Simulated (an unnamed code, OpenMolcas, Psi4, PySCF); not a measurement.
# InCl at 19 levels of theory: results, times and hardware

InCl has 2 atoms, and is taken here with a charge of +1 and with spin multiplicity 2. A run at the CCSD(T)/def2-TZVPPD level (107 basis functions) finished in 48 s in the unnamed code, on 1 thread of an Arm Neoverse V1.

Neighbour distances: In–Cl 2.41 Å. Single points, computed with the unnamed code. Settings: unrestricted.

| Method | Basis | Energy (hartree) | Correlation energy (hartree) | Wall time | Hardware | Notes |
| --- | --- | --- | --- | --- | --- | --- |
| BLYP | def2-TZVPPD (107 functions) | −650.05150 | – | 21 s | 1 thread, Arm Neoverse V1 | core potential |
| PBE | def2-TZVPPD (107 functions) | −649.90099 | – | 15 s | 1 thread, Arm Neoverse V1 | core potential |
| r²SCAN | def2-TZVPPD (107 functions) | −650.12100 | – | 37 s | 1 thread, Arm Neoverse V1 | core potential |
| HF | def2-TZVPPD (107 functions) | −648.49936 | – | 7.2 s | 1 thread, Arm Neoverse V1 | core potential |
| B3LYP | def2-TZVPPD (107 functions) | −650.16653 | – | 15 s | 1 thread, Arm Neoverse V1 | core potential |
| PBE0 | def2-TZVPPD (107 functions) | −649.93191 | – | 14 s | 1 thread, Arm Neoverse V1 | core potential |
| ωB97M-V | def2-TZVPPD (107 functions) | −650.00548 | – | 98 s | 1 thread, Arm Neoverse V1 | core potential |
| B2PLYP | def2-TZVPPD (107 functions) | −649.74232 | – | 32 s | 1 thread, Arm Neoverse V1 | 9 frozen orbitals; core potential |
| MP2 | def2-TZVPPD (107 functions) | −648.91434 | −0.41497 | 11 s | 1 thread, Arm Neoverse V1 | 9 frozen orbitals; core potential |
| RPA@PBE | def2-TZVPPD (107 functions) | −649.10496 | −0.63846 | 29 s | 1 thread, Arm Neoverse V1 | 9 frozen orbitals; core potential |
| CCSD(T) | def2-TZVPPD (107 functions) | −648.94493 | −0.44557 | 48 s | 1 thread, Arm Neoverse V1 | 9 frozen orbitals; core potential |
| CCSDT | STO-3G (36 functions) | −6137.35662 | −0.02788 | 1.3 s | 1 thread, AMD EPYC 9R45 (Zen 5) | 23 frozen orbitals |
| CCSDT(Q) | STO-3G (36 functions) | −6137.35676 | −0.02802 | 2.6 s | 1 thread, AMD EPYC 9R45 (Zen 5) | 23 frozen orbitals |
| CCSDTQ | STO-3G (36 functions) | −6137.35664 | −0.02790 | 58 s | 1 thread, AMD EPYC 9R45 (Zen 5) | 23 frozen orbitals |
| full CI | STO-3G (36 functions) | −6137.35661 | – | 0.78 s | 1 thread, AMD EPYC 9R45 (Zen 5) | 23 frozen orbitals |

No ratio to PBE/def2-TZVPPD is drawn for the higher levels, because of different hardware or settings or searches for a lower state. MP2/def2-TZVPPD gives 93 % of the correlation energy of CCSD(T)/def2-TZVPPD.

The geometry is the same as above. Single points, run with Psi4 1.11. Settings: def2-TZVPPD (107 functions); unrestricted; core potential.

| Method | Energy (hartree) | Correlation energy (hartree) | Hardware | Notes |
| --- | --- | --- | --- | --- |
| BLYP | −650.05150 | – | 1 thread, Intel Xeon 6975P-C (Granite Rapids) |  |
| r²SCAN | −650.12112 | – | 1 thread, AMD EPYC 7R43 (Zen 3) |  |
| HF | −648.49936 | – | 1 thread, AMD EPYC 7R43 (Zen 3) |  |
| ωB97M-V | −650.00551 | – | 1 thread, Intel Xeon 6975P-C (Granite Rapids) |  |
| DSD-PBEP86 | −649.40444 | – | 1 thread, Intel Xeon Platinum 8259CL (Cascade Lake) | 9 frozen orbitals; density fitting for correlation |
| MP2 | −648.91434 | −0.41497 | 1 thread, AMD EPYC 7R43 (Zen 3) | 9 frozen orbitals |
| MP3 | −648.92444 | −0.42507 | 1 thread, Intel Xeon Platinum 8259CL (Cascade Lake) | 9 frozen orbitals |
| CCSD | −648.92922 | −0.42986 | 1 thread, Intel Xeon 6975P-C (Granite Rapids) | 9 frozen orbitals |

MP2 gives 97 % of the correlation energy of CCSD.

The geometry is the same as above. Single points, run with PySCF 2.14.0. Settings: def2-TZVPPD (107 functions); unrestricted; core potential.

| Method | Energy (hartree) | Correlation energy (hartree) | Hardware | Notes |
| --- | --- | --- | --- | --- |
| revPBE | −650.05851 | – | 1 thread, Arm Neoverse V1 |  |
| r²SCAN | −650.12099 | – | 1 thread, Arm Neoverse V1 |  |
| B3LYP | −650.16653 | – | 1 thread, Arm Neoverse V1 |  |
| B2PLYP | −649.70149 | – | 1 thread, Arm Neoverse V1 | 9 frozen orbitals |
| CCSD(T) | −648.94493 | −0.44557 | 1 thread, Arm Neoverse V2 | 9 frozen orbitals |

The geometry is the same as above. Single points, run with OpenMolcas 26.06. Settings: def2-TZVPPD (107 functions); unrestricted; core potential. Hardware for each run: 1 thread of an Arm Neoverse V2.

| Method | Energy (hartree) |
| --- | --- |
| PBE | −649.90099 |
| r²SCAN | −650.12093 |
| HF | −648.49936 |
| B3LYP | −650.16653 |

The CCSD(T)/def2-TZVPPD (unnamed code) run was launched with `dft run job.yaml --threads 1 --pin off --max-ram 3480MiB --events-out events.jsonl --progress --plain --runs-dir runs`.

Times are wall-clock times, each measured once on a shared host, where other jobs can slow it. The unnamed code was a development build of December 2026, and later builds may differ in speed. Unless noted, its times include a search for a lower state from other starts. Results belong to these settings; their convergence is not shown here.
